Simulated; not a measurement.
How long does B3LYP take for InSiH5OCl2?

InSiH5OCl2 has 10 atoms, and is taken here as neutral and with spin multiplicity 1. A geometry optimisation at the B3LYP-D4/def2-SVP level (119 basis functions) finished in 65 s, on 4 threads of an Intel Xeon 6975P-C (Granite Rapids). Every run below took under five minutes.

Neighbour distances at the start include: In–Cl 2.37 Å, In–Si 2.54 Å, In–O 2.01 Å, Cl–H 1.34 Å. No bond of normal length joins InSiH4OCl and HCl, which come within 1.81 Å. Geometry optimisation, computed with an electronic-structure code. Settings: def2-SVP (119 functions); core potential. B3LYP-D4 took 65 s on 4 threads of an Intel Xeon 6975P-C (Granite Rapids). Result: energy −1478.07268 hartree, dipole 5.13 D.

Neighbour distances at the start include: In–Cl 2.36 Å, In–Si 2.55 Å, In–O 1.98 Å, Cl–H 1.32 Å. No bond of normal length joins InSiH4OCl and HCl, which come within 2.21 Å. Geometry optimisation, computed with an electronic-structure code. Settings: def2-SVP (119 functions); core potential. HF took 2.1 min on 2 threads of an Intel Xeon Platinum 8175M (Skylake). Result: energy −1474.55173 hartree, dipole 3.59 D.

The B3LYP-D4 run was launched with:
    dft run input.yaml --threads 4 --pin off --max-ram 5120MiB --backend cpu --events-out ev --progress --plain --runs-dir out

Each time is the wall time of a single run on a host shared with other jobs, which makes it rough. The times of the program are those of a development build of December 2026. Unless noted, its times include a search for a lower state from other starts. Results belong to these settings; their convergence is not shown here.
